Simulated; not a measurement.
Timings for C4H6BrNO: r²SCAN, CCSD(T) and more

C4H6BrNO (SMILES O=CNCC=CBr) has 13 atoms, and is taken here as neutral and with spin multiplicity 1. A run at the CCSD(T)/def2-SVP level (146 basis functions) took 40 s, on 4 threads of an Arm Neoverse V2. Every run below took under a minute.

Neighbour distances include: C–Br 1.89 Å, C–O 1.21 Å, C–N 1.37 to 1.45 Å, C–C 1.33 to 1.51 Å. Single points, computed with an electronic-structure code. Each one ran with 4 threads of an Arm Neoverse V2.

Method   Basis                       Energy (hartree)  Correlation energy (hartree)  Wall time  Notes
MP2      def2-TZVPP (318 functions)  −2858.14550       −1.35871                      8.7 s      15 frozen orbitals
CCSD(T)  def2-SVP (146 functions)    −2857.33626       −1.19113                      40 s       15 frozen orbitals

No cost ratio is given, since the runs differ in settings.

Another geometry was used too. Neighbour distances include: C–Br 1.89 Å, C–O 1.20 Å, C–N 1.35 to 1.44 Å, C–C 1.32 to 1.50 Å. Single point, run with an electronic-structure code. Settings: def2-SVP (146 functions); no search from other starts. r²SCAN-D4 took 1.7 s on 4 threads of an Arm Neoverse V2. Result: energy −2859.46048 hartree.

The CCSD(T)/def2-SVP run was launched with:
    dft run input.yaml --threads 4 --pin off --max-ram 7830MiB --events-out events.jsonl --progress --plain --runs-dir runs

Times are wall-clock times, each measured once on a host shared with other jobs, which makes it rough. The times of the program are those of a development build of December 2026. Unless noted, its times include a search for a lower state from other starts. Results belong to these settings; their convergence is not shown here.
